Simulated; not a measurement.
What PBE and r²SCAN cost for Be2IrPd

The system is a crystal of composition Be2IrPd. A relaxation of cell and atoms at the r²SCAN level (4 atoms, 14×14×14 k mesh) needed 47 s, on 1 thread of an Arm Neoverse V1. Every run below took under a minute.

Starting cell: 4 atoms, space group Fm-3m, edges of 3.954 Å, angles of 60°, 10.93 Å³ per atom. Relaxations of cell and atoms, computed with an electronic-structure code. Settings: a 14×14×14 k mesh; no spin polarisation.

Method  Basis        Relaxed volume (Å³/atom)  Gap (eV)  Wall time  Hardware
PBE     PAW, 420 eV  11.07                     none      20 s       1 thread, Arm Neoverse V2
r²SCAN  PAW, 500 eV  10.88                     none      47 s       1 thread, Arm Neoverse V1

No ratio is drawn from the two times, since the runs differ in hardware and settings.

The r²SCAN run was launched with:
    dft run input.yaml --threads 1 --pin off --max-ram 2560MiB --backend cpu --events-out ev --progress --plain --runs-dir out

Times are wall-clock times, each measured once on a shared host, where other jobs can slow it. The times of the program are those of a development build of December 2026. The results hold for the settings shown, and need not be converged.
